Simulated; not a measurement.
# GeSiPH5O2 at 2 levels of theory: results, times and hardware

GeSiPH5O2 has 10 atoms, and is taken here with a charge of +1 and with spin multiplicity 2. A run at the PBE0-DH/pcseg-2 level (241 basis functions) took 15 s, on 4 threads of an Arm Neoverse V2.

Neighbour distances include: Ge–Si 2.38 Å, Ge–O 1.84 Å, Si–P 2.32 Å, P–O 1.64 to 1.66 Å. Single points, run with an electronic-structure code. Settings: unrestricted. Each one ran with 4 threads of an Arm Neoverse V2.
- LC-ωPBE (def2-TZVPD, 265 functions; also forces): 13 s; energy −2860.57394 hartree
- PBE0-DH (pcseg-2, 241 functions; 21 frozen orbitals): 15 s; energy −2860.33197 hartree

No cost ratio is given, since the runs differ in settings.

The PBE0-DH/pcseg-2 run was launched with `dft run in.yaml --threads 4 --pin off --events-out ev --progress --plain --max-ram 10444MiB`.

Times are wall-clock times, each measured once on a shared host, where other jobs can slow it. The program was a development build of December 2026, and later builds may differ in speed. Unless noted, its times include a search for a lower state from other starts. Results belong to these settings; their convergence is not shown here.
